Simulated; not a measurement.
# How long does r²SCAN take for RuSi6?

The system is a crystal of composition RuSi6. A run at the r²SCAN level (7 atoms, 8×8×4 k mesh) took 20 s, on 1 thread of an AMD EPYC 7R43 (Zen 3). Every run below took under a minute.

Cell: 7 atoms, space group P4/mmm, edges of 3.801, 3.801 and 7.772 Å, angles of 90°, 16.04 Å³ per atom. Single points with forces and stress, run with an electronic-structure code. Settings: no spin polarisation. Each one ran with 1 thread of an AMD EPYC 7R43 (Zen 3).
- PBE (plane waves to 420 eV with PAW; 6×6×4 mesh): 5.9 s; no gap, pressure 0.1 GPa, largest force 0.024 eV/Å
- r²SCAN (plane waves to 500 eV with PAW; 8×8×4 mesh): 20 s; no gap, pressure −1.9 GPa, largest force 0.125 eV/Å

No ratio is drawn from the two times, since the runs differ in settings.

The r²SCAN run was launched with `dft run input.yaml --threads 1 --pin off --max-ram 2560MiB --backend cpu --events-out ev --progress --plain --runs-dir out`.

Times are wall-clock times, each measured once on a shared host, where other jobs can slow it. The times of the program are those of a development build of December 2026. Results belong to these settings; their convergence is not shown here.
